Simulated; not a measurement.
# Timings for BSi2H4F: PBE, CCSD(T) and more

BSi2H4F has 8 atoms, and is taken here as neutral and with spin multiplicity 1. A run at the CCSD(T)/def2-TZVPP level (202 basis functions) finished in 58 s, on 2 threads of an Arm Neoverse V2.

Neighbour distances include: Si–Si 2.16 Å, Si–F 1.60 Å, B–Si 1.93 Å, Si–H 1.48 Å. Single points, run with an electronic-structure code. Settings: def2-TZVPP (202 functions). Each run used 2 threads of an Arm Neoverse V2.

| Method | Energy (hartree) | Correlation energy (hartree) | HOMO–LUMO gap (eV) | Wall time | Notes |
| --- | --- | --- | --- | --- | --- |
| PBE-D4 | −705.69318 | – | – | 2.2 s |  |
| r²SCAN-D4 | −706.01361 | – | – | 4.9 s |  |
| B3LYP-D4 | −706.18620 | – | – | 2.7 s |  |
| PBE0-D4 | −705.75014 | – | 3.22 | 3.0 s |  |
| ωB97M-V | −706.03046 | – | – | 9.5 s |  |
| CCSD(T) | −705.00615 | −0.65255 | – | 58 s | 12 frozen orbitals |

At the same numerical settings on the same kind of machine, r²SCAN-D4 took about 2.2 times as long as PBE-D4, ωB97M-V about 4.3 times and CCSD(T) about 26 times.

The CCSD(T) run was launched with `dft run in.yaml --threads 2 --pin off --events-out ev --progress --plain --max-ram 4352MiB`.

Each time is the wall time of a single run on a shared host, where other jobs can slow it. The program was a development build of December 2026, and later builds may differ in speed. Unless noted, its times include a search for a lower state from other starts. The results hold for the settings shown, and need not be converged.
